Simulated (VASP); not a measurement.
# What PBE and r²SCAN cost for Li2CrO4

The system is a crystal of composition Li2CrO4. A run at the r²SCAN level (14 atoms, 3×4×4 k mesh) took 18 min in VASP, with 1 MPI rank on an AMD EPYC 7R13 (Zen 3).

Cell: 14 atoms, space group Pmn2_1, edges of 6.659, 5.362 and 5.068 Å, angles of 90°, 12.93 Å³ per atom. Single points with forces, stress and field gradients, run with VASP 6.6.1. Settings: a 3×4×4 k mesh; no spin polarisation.
- PBE (plane waves to 650 eV with PAW (Cr_pv, Li_sv, O)): 4.5 min with 1 MPI rank on an Intel Xeon Platinum 8488C (Sapphire Rapids); gap 2.83 eV, pressure −1.5 GPa, largest force 0.324 eV/Å
- r²SCAN (plane waves to 720 eV with PAW (Cr_pv, Li_sv, O)): 18 min with 1 MPI rank on an AMD EPYC 7R13 (Zen 3); gap 3.12 eV, pressure −4.6 GPa, largest force 0.680 eV/Å

No ratio is drawn from the two times, since the runs differ in hardware and settings. The time of r²SCAN includes a first step with PBE, which took 4.4 min.

Each step of the r²SCAN run was launched with `mpirun -np 1 vasp_std > vasp.out`.

Each time is the wall time of a single run on a host shared with other jobs, which makes it rough. Gaps are read on the k mesh, which can miss the band edges. Results belong to these settings; their convergence is not shown here.
